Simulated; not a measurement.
The cost of calculations on CH5FSi2

CH5FSi2 (SMILES F[SiH2]C[SiH]) has 9 atoms, and is taken here as neutral and with spin multiplicity 1. A run at the r²SCAN-D4/def2-SVP level (89 basis functions) finished in 1.8 s, on 1 thread of an Intel Xeon Platinum 8488C (Sapphire Rapids).

Neighbour distances: Si–F 1.62 Å, Si–C 1.89 to 1.92 Å, Si–H 1.46 to 1.50 Å, C–H 1.09 Å. Single points, computed with an electronic-structure code. Each run used 1 thread of an Intel Xeon Platinum 8488C (Sapphire Rapids).

Method     Basis                    Energy (hartree)  Wall time  Notes
r²SCAN-D4  def2-SVP (89 functions)  −719.51951        1.8 s      no search from other starts
HF         STO-3G (33 functions)    −709.52249        0.24 s

No cost ratio is given, since the runs differ in settings.

The r²SCAN-D4/def2-SVP run was launched with:
    dft run input.yaml --threads 1 --pin off --max-ram 2610MiB --events-out events.jsonl --progress --plain --runs-dir runs

Times are wall-clock times, each measured once on a host shared with other jobs, which makes it rough. The program was a development build of December 2026, and later builds may differ in speed. Unless noted, its times include a search for a lower state from other starts. Results belong to these settings; their convergence is not shown here.
